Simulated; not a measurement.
How long does CCSD(T) take for MgHSe?

MgHSe (SMILES [Mg][SeH]) has 3 atoms, and is taken here as neutral and with spin multiplicity 2. A run at the CCSD(T)/def2-TZVPP level (94 basis functions) finished in 86 s, on 4 threads of an Arm Neoverse N1. Every run below took under five minutes.

Neighbour distances: Mg–Se 2.57 Å, Se–H 1.37 Å. The geometry need not be a minimum. Single points with forces, computed with an electronic-structure code. Settings: def2-TZVPP (94 functions); unrestricted. Hardware for each run: 4 threads of an Arm Neoverse N1.

Method        Energy (hartree)  Correlation energy (hartree)  Dipole (D)  Wall time  Notes
PBE-D4        −2601.75869       –                             2.83        2.6 s
revPBE-D4     −2602.00655       –                             2.81        2.6 s
r²SCAN-D4     −2602.20642       –                             3.17        3.6 s
CAM-B3LYP-D4  −2602.36688       –                             3.31        2.4 s
PBE0-D4       −2601.85568       –                             3.11        2.0 s
ωB97M-V       −2602.08976       –                             3.47        7.5 s
CCSD(T)       −2600.54579       −0.48115                      –           86 s       10 frozen orbitals

No ratio to PBE-D4 is drawn for the higher levels, because of different settings or searches for a lower state.

The CCSD(T) run was launched with:
    dft run in.yaml --threads 4 --pin off --events-out ev --progress --plain --max-ram 5222MiB

Each time is the wall time of a single run on a host shared with other jobs, which makes it rough. The program was a development build of December 2026, and later builds may differ in speed. Unless noted, its times include a search for a lower state from other starts. Results belong to these settings; their convergence is not shown here.
